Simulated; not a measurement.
# How long does r²SCAN take for CH7GaSZn?

CH7GaSZn has 11 atoms, and is taken here as neutral and with spin multiplicity 1. A run at the r²SCAN-D4/def2-SVP level (130 basis functions) finished in 2.8 s, on 2 threads of an Arm Neoverse V1. Every run below took under a minute.

Neighbour distances include: Zn–Ga 2.89 Å, Ga–S 2.33 Å, Zn–H 1.50 to 1.51 Å, S–H 1.33 Å. No bond of normal length joins CH4 and ZnGaH3S, which come within 3.08 Å. Single points, computed with an electronic-structure code. Each one ran with 2 threads of an Arm Neoverse V1.

| Method | Basis | Energy (hartree) | Wall time | Notes |
| --- | --- | --- | --- | --- |
| r²SCAN-D4 | def2-SVP (130 functions) | −4144.01373 | 2.8 s | no search from other starts |
| HF | STO-3G (57 functions) | −4092.66503 | 11 s |  |

No cost ratio is given, since the runs differ in settings.

The r²SCAN-D4/def2-SVP run was launched with `dft run input.yaml --threads 2 --pin off --max-ram 4350MiB --events-out events.jsonl --progress --plain --runs-dir runs`.

Times are wall-clock times, each measured once on a host shared with other jobs, which makes it rough. The program was a development build of December 2026, and later builds may differ in speed. Unless noted, its times include a search for a lower state from other starts. The results hold for the settings shown, and need not be converged.
